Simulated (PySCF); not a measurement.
# C2H12BNSi: results and run times by method

C2H12BNSi (SMILES C[NH2+][BH2-]C[SiH3]) has 17 atoms, and is taken here as neutral and with spin multiplicity 1. An NMR calculation at the PBE0/pcSseg-1 level (152 basis functions) needed 45 s in PySCF, on 1 thread of an Intel Xeon at 2.5 GHz. Every run below took under five minutes.

Neighbour distances include: Si–C 1.87 Å, C–N 1.46 Å, B–N 1.63 Å, B–C 1.63 Å. TDDFT calculation with polarisability, computed with PySCF 2.14.0 (with in-house routines). Settings: def2-SVPD (200 functions); density fitting; continuum solvent, chloroform. CAM-B3LYP (6 singlets) took 81 s on 1 thread of an Intel Xeon at 2.5 GHz. Result: lowest singlet excitation 7.06 eV, HOMO–LUMO gap 9.87 eV.

The geometry is the same as above. NMR calculation, computed with PySCF 2.14.0 (with in-house routines). Settings: pcSseg-1 (152 functions); density fitting; continuum solvent, chloroform. PBE0 took 45 s on 1 thread of an Intel Xeon at 2.5 GHz. Result: mean C shielding 171.8 ppm, mean H shielding 28.95 ppm, HOMO–LUMO gap 8.32 eV.

Times are wall-clock times, each measured once on a shared host, where other jobs can slow it. Results belong to these settings; their convergence is not shown here.
